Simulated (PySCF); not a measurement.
# C5H4F6O2 at 2 levels of theory: results, times and hardware

C5H4F6O2 (SMILES COC(=O)C(C(F)(F)F)C(F)(F)F) has 17 atoms, and is taken here as neutral and with spin multiplicity 1. An NMR calculation at the ωB97X-D/pcSseg-1 level (241 basis functions) took 2.3 min in PySCF, on 1 thread of an Arm Neoverse N1. Every run below took under five minutes.

Neighbour distances: C–F 1.32 to 1.34 Å, C–O 1.19 to 1.43 Å, C–C 1.53 to 1.55 Å, C–H 1.09 to 1.10 Å. NMR calculations, computed with PySCF 2.14.0 (with in-house routines). Settings: density fitting. Hardware for each run: 1 thread of an Arm Neoverse N1.

| Method | Basis | Mean C shielding (ppm) | Mean H shielding (ppm) | HOMO–LUMO gap (eV) | Wall time | Notes |
| --- | --- | --- | --- | --- | --- | --- |
| PW91 | def2-SVP (202 functions) | 86.4 | 27.93 | 5.50 | 79 s |  |
| ωB97X-D | pcSseg-1 (241 functions) | 77.1 | 27.51 | 12.26 | 2.3 min | continuum solvent, acetone; also field gradients and fields on a grid |

No ratio is drawn from the two times, since the runs differ in settings.

Each time is the wall time of a single run on a shared host, where other jobs can slow it. The results hold for the settings shown, and need not be converged.
